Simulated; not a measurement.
# C2H5F3Sn at 3 levels of theory: results, times and hardware

C2H5F3Sn has 11 atoms, and is taken here as neutral and with spin multiplicity 3, which need not be its ground state. A run at the PBE0-D4/def2-TZVP level (235 basis functions) finished in 52 s, on 4 threads of an Intel Xeon at 2.5 GHz. Every run below took under a minute.

Neighbour distances: Sn–F 1.93 Å, Sn–C 2.14 Å, C–C 1.52 Å, C–H 1.10 Å. Single points, run with an electronic-structure code. Settings: def2-TZVP (235 functions); unrestricted; no search from other starts; core potential. Each run used 4 threads of an Intel Xeon at 2.5 GHz.

| Method | Energy (hartree) | Wall time | Notes |
| --- | --- | --- | --- |
| PBE-D4 | −592.76160 | 24 s | started from an earlier run |
| r²SCAN-D4 | −593.05490 | 44 s | started from an earlier run |
| PBE0-D4 | −592.75766 | 52 s |  |

No ratio to PBE-D4 is drawn for r²SCAN-D4 or PBE0-D4, because of different settings or a start from an earlier run.

The PBE0-D4 run was launched with `dft run in.yaml --threads 4 --pin off --events-out ev --progress --plain --max-ram 4787MiB`.

Each time is the wall time of a single run on a shared host, where other jobs can slow it. The times of the program are those of a development build of December 2026. Results belong to these settings; their convergence is not shown here.
